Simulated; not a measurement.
# The cost of calculations on CH4ClNOSi

CH4ClNOSi (SMILES OC(Cl)=N[SiH3]) has 9 atoms, and is taken here as neutral and with spin multiplicity 1. A run at the CCSD(T)/def2-TZVPP level (233 basis functions) finished in 1.8 min, on 4 threads of an Arm Neoverse V1. Every run below took under five minutes.

Neighbour distances include: C–Cl 1.75 Å, Si–N 1.73 Å, C–O 1.33 Å, C–N 1.24 Å. Single points, computed with an electronic-structure code. Hardware for each run: 4 threads of an Arm Neoverse V1.

| Method | Basis | Energy (hartree) | Correlation energy (hartree) | HOMO–LUMO gap (eV) | Dipole (D) | Wall time | Notes |
| --- | --- | --- | --- | --- | --- | --- | --- |
| LDA | def2-TZVPP (233 functions) | −916.30143 | – | 5.06 | – | 1.2 s |  |
| BLYP-D4 | def2-TZVPP (233 functions) | −920.25980 | – | 5.16 | – | 1.9 s |  |
| B97M-V | def2-TZVPP (233 functions) | −920.06429 | – | 5.90 | – | 8.0 s |  |
| r²SCAN-D4 | def2-TZVPP (233 functions) | −920.14663 | – | 5.68 | 1.16 | 4.8 s | also forces |
| CAM-B3LYP-D4 | def2-TZVPP (233 functions) | −920.24703 | – | 10.09 | – | 3.4 s |  |
| HSE06-D4 | def2-TZVPP (233 functions) | −919.80856 | – | 6.77 | – | 3.2 s |  |
| PBE0-D4 | def2-TZVPP (233 functions) | −919.83135 | – | 7.55 | – | 2.9 s |  |
| B2PLYP | def2-TZVPP (233 functions) | −919.91461 | – | – | – | 5.5 s | 13 frozen orbitals |
| MP2 | def2-QZVPP (431 functions) | −919.05851 | −0.97995 | – | – | 17 s | 13 frozen orbitals |
| RPA@PBE | def2-TZVPP (233 functions) | −919.44947 | −1.46837 | – | – | 4.4 s | 13 frozen orbitals |
| CCSD(T) | def2-TZVPP (233 functions) | −919.03429 | −0.98524 | – | – | 1.8 min | 13 frozen orbitals |

At the same numerical settings on the same kind of machine, B2PLYP/def2-TZVPP took about 4.6 times as long as LDA/def2-TZVPP, RPA@PBE/def2-TZVPP about 3.6 times and CCSD(T)/def2-TZVPP about 90 times. No ratio to LDA/def2-TZVPP is drawn for r²SCAN-D4/def2-TZVPP or MP2/def2-QZVPP, since the runs differ in settings.

The CCSD(T)/def2-TZVPP run was launched with `dft run in.yaml --threads 4 --pin off --events-out ev --progress --plain --max-ram 10444MiB`.

Times are wall-clock times, each measured once on a host shared with other jobs, which makes it rough. The times of the program are those of a development build of December 2026. Unless noted, its times include a search for a lower state from other starts. The results hold for the settings shown, and need not be converged.
